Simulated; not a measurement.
# ScAuSn: results and run times by method

The system is a crystal of composition ScAuSn. A relaxation of cell and atoms at the r²SCAN level (3 atoms, 10×10×10 k mesh) took 51 s, on 1 thread of an Intel Xeon Platinum 8488C (Sapphire Rapids). Every run below took under a minute.

Starting cell: 3 atoms, space group F-43m, edges of 4.576 Å, angles of 60°, 22.59 Å³ per atom. Relaxations of cell and atoms, computed with an electronic-structure code. Settings: a 10×10×10 k mesh; no spin polarisation.

| Method | Basis | Relaxed volume (Å³/atom) | Gap (eV) | Wall time | Hardware |
| --- | --- | --- | --- | --- | --- |
| PBE | PAW, 420 eV | 23.04 | 0.14 | 34 s | 1 thread, Arm Neoverse V2 |
| r²SCAN | PAW, 500 eV | 22.51 | 0.23 | 51 s | 1 thread, Intel Xeon Platinum 8488C (Sapphire Rapids) |

No cost ratio is given, since the runs differ in hardware and settings.

The r²SCAN run was launched with `dft run input.yaml --threads 1 --pin off --max-ram 2560MiB --backend cpu --events-out ev --progress --plain --runs-dir out`.

Each time is the wall time of a single run on a host shared with other jobs, which makes it rough. The times of the program are those of a development build of December 2026. Gaps are read on the k mesh, which can miss the band edges. The results hold for the settings shown, and need not be converged.
